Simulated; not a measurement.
# Timings for Mg3Zn13S16: PBEsol and HSE06

The system is a periodic cell of composition Mg3Zn13S16. A run at the HSE06 level (64 atoms, 1×1×1 k mesh) finished in 25 s, on one NVIDIA GB300 GPU and 8 threads of an Arm Neoverse V2. Every run below took under a minute.

Cell: 64 atoms, edges of 10.823 Å, angles of 90°, 19.81 Å³ per atom. Single point with forces, populations and analysis of states, run with an electronic-structure code. Settings: plane waves to 420 eV with PAW; a 1×1×1 k mesh; no spin polarisation. HSE06 took 25 s on one NVIDIA GB300 GPU and 8 threads of an Arm Neoverse V2. Result: gap 3.60 eV, largest force 0.251 eV/Å.

Starting cell: 64 atoms, space group P1, edges of 10.825 Å, angles of 90°, 19.82 Å³ per atom. Relaxation of the atoms and part of the cell, computed with an electronic-structure code. Further output: populations. Settings: plane waves to 420 eV with PAW; a 1×1×1 shifted k mesh; no spin polarisation; symmetry off. PBEsol took 7.5 s on one NVIDIA GB300 GPU and 8 threads of an Arm Neoverse V2. Result: relaxed volume 19.81 Å³/atom, gap 3.16 eV.

The HSE06 run was launched with `dft run in.yaml --threads 8 --pin off --max-ram 118750MiB --runs-dir r --events-out ev --progress --plain --backend cuda --devices 0,`.

Each time is the wall time of a single run on a host shared with other jobs, which makes it rough. Other jobs may have used the GPU too. The program was a development build of December 2026, and later builds may differ in speed. Gaps are read on the k mesh, which can miss the band edges. Results belong to these settings; their convergence is not shown here.
